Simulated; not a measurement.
# The cost of calculations on BeGaSiSbH4

BeGaSiSbH4 has 8 atoms, and is taken here as neutral and with spin multiplicity 1. A run at the r²SCAN-D4/def2-SVP level (105 basis functions) needed 2.0 s, on 2 threads of an Intel Xeon at 2.7 GHz.

Neighbour distances: Si–Sb 2.50 Å, Be–Sb 2.55 Å, Si–H 1.62 Å, Be–H 1.28 to 1.34 Å. No bond of normal length joins BeSiSbH3, Ga and H, which come within 1.79 Å. Single points, computed with an electronic-structure code. Hardware for each run: 2 threads of an Intel Xeon at 2.7 GHz.

| Method | Basis | Energy (hartree) | Wall time | Notes |
| --- | --- | --- | --- | --- |
| r²SCAN-D4 | def2-SVP (105 functions) | −2471.31963 | 2.0 s | no search from other starts; core potential |
| HF | STO-3G (63 functions) | −8454.36919 | 6.3 s |  |

No ratio is drawn from the two times, since the runs differ in settings.

The r²SCAN-D4/def2-SVP run was launched with `dft run input.yaml --threads 2 --pin off --max-ram 4350MiB --events-out events.jsonl --progress --plain --runs-dir runs`.

Times are wall-clock times, each measured once on a shared host, where other jobs can slow it. The program was a development build of December 2026, and later builds may differ in speed. Unless noted, its times include a search for a lower state from other starts. The results hold for the settings shown, and need not be converged.
